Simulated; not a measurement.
# How long does r²SCAN take for SnN3H2F?

SnN3H2F (SMILES [N+][N+].[NH2][Sn-2][F]) has 7 atoms, and is taken here as neutral and with spin multiplicity 1. A run at the r²SCAN-D4/def2-SVP level (92 basis functions) took 2.6 s, on 1 thread of an Intel Xeon Platinum 8259CL (Cascade Lake). Every run below took under ten seconds.

Neighbour distances: Sn–F 2.09 Å, Sn–N 2.07 Å, N–N 1.09 Å, N–H 1.01 Å. No bond of normal length joins SnNH2F and N2, which come within 2.69 Å. Single points, computed with an electronic-structure code. Each one ran with 1 thread of an Intel Xeon Platinum 8259CL (Cascade Lake).

| Method | Basis | Energy (hartree) | HOMO–LUMO gap (eV) | Wall time | Notes |
| --- | --- | --- | --- | --- | --- |
| r²SCAN-D4 | def2-SVP (92 functions) | −479.40220 | 3.48 | 2.6 s | no search from other starts; core potential |
| HF | STO-3G (49 functions) | −6223.70114 | – | 1.1 s |  |

No ratio is drawn from the two times, since the runs differ in settings.

The r²SCAN-D4/def2-SVP run was launched with `dft run input.yaml --threads 1 --pin off --max-ram 2610MiB --events-out events.jsonl --progress --plain --runs-dir runs`.

Times are wall-clock times, each measured once on a shared host, where other jobs can slow it. The program was a development build of December 2026, and later builds may differ in speed. Unless noted, its times include a search for a lower state from other starts. The results hold for the settings shown, and need not be converged.
